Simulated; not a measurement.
# What HF and r²SCAN cost for InAlSnSiH2

InAlSnSiH2 has 6 atoms, and is taken here with a charge of +1 and with spin multiplicity 2. A run at the r²SCAN-D4/def2-SVP level (98 basis functions) needed 2.8 s, on 2 threads of an Intel Xeon 6975P-C (Granite Rapids). Every run below took under a minute.

Neighbour distances include: Sn–Si 2.65 Å, Al–Sn 2.55 Å, In–Si 3.01 Å, Si–H 1.54 Å. Single points, computed with an electronic-structure code. Settings: unrestricted. Hardware for each run: 2 threads of an Intel Xeon 6975P-C (Granite Rapids).
- r²SCAN-D4 (def2-SVP, 98 functions; no search from other starts; core potential): 2.8 s; energy −937.21645 hartree
- HF (STO-3G, 74 functions): 22 s; energy −12171.72378 hartree

No ratio is drawn from the two times, since the runs differ in settings.

The r²SCAN-D4/def2-SVP run was launched with `dft run input.yaml --threads 2 --pin off --max-ram 4350MiB --events-out events.jsonl --progress --plain --runs-dir runs`.

Times are wall-clock times, each measured once on a host shared with other jobs, which makes it rough. The times of the program are those of a development build of December 2026. Unless noted, its times include a search for a lower state from other starts. The results hold for the settings shown, and need not be converged.
